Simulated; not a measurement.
# What HF and r²SCAN cost for CHFSSn

CHFSSn (SMILES [F][Sn][CH]=S) has 5 atoms, and is taken here as neutral and with spin multiplicity 3, which need not be its ground state. A run at the r²SCAN-D4/def2-SVP level (77 basis functions) finished in 5.1 s, on 1 thread of an Arm Neoverse V1. Every run below took under ten seconds.

Neighbour distances: Sn–F 2.05 Å, Sn–C 2.22 Å, C–S 1.65 Å, C–H 1.08 Å. Single points, run with an electronic-structure code. Settings: unrestricted. Hardware for each run: 1 thread of an Arm Neoverse V1.

| Method | Basis | Energy (hartree) | Wall time | Notes |
| --- | --- | --- | --- | --- |
| r²SCAN-D4 | def2-SVP (77 functions) | −750.76353 | 5.1 s | no search from other starts; core potential |
| HF | STO-3G (47 functions) | −6492.39593 | 7.8 s |  |

No cost ratio is given, since the runs differ in settings.

The r²SCAN-D4/def2-SVP run was launched with `dft run input.yaml --threads 1 --pin off --max-ram 2610MiB --events-out events.jsonl --progress --plain --runs-dir runs`.

Times are wall-clock times, each measured once on a host shared with other jobs, which makes it rough. The program was a development build of December 2026, and later builds may differ in speed. Unless noted, its times include a search for a lower state from other starts. The results hold for the settings shown, and need not be converged.
